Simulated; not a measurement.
# How long does r²SCAN take for Be3Se4?

The system is a crystal of composition Be3Se4. A run at the r²SCAN level (14 atoms, 4×4×4 k mesh) took 53 s, on 1 thread of an Intel Xeon 6975P-C (Granite Rapids). Every run below took under five minutes.

Cell: 14 atoms, space group Pmn2_1, edges of 7.089, 6.764 and 6.379 Å, angles of 90°, 21.85 Å³ per atom. Single points, computed with an electronic-structure code. Settings: a 4×4×4 k mesh; no spin polarisation. Hardware for each run: 1 thread of an Intel Xeon 6975P-C (Granite Rapids).

| Method | Basis | Gap (eV) | Pressure (GPa) | Largest force (eV/Å) | Wall time | Notes |
| --- | --- | --- | --- | --- | --- | --- |
| PBE | PAW, 420 eV | 1.13 | – | – | 61 s | started from an earlier run; also analysis of states |
| r²SCAN | PAW, 500 eV | 1.31 | −0.8 | 0.180 | 53 s | also forces and stress |

No cost ratio is given, since the runs differ in settings.

The r²SCAN run was launched with `dft run input.yaml --threads 1 --pin off --max-ram 2560MiB --backend cpu --events-out ev --progress --plain --runs-dir out`.

Each time is the wall time of a single run on a host shared with other jobs, which makes it rough. The times of the program are those of a development build of December 2026. Gaps are read on the k mesh, which can miss the band edges. The results hold for the settings shown, and need not be converged.
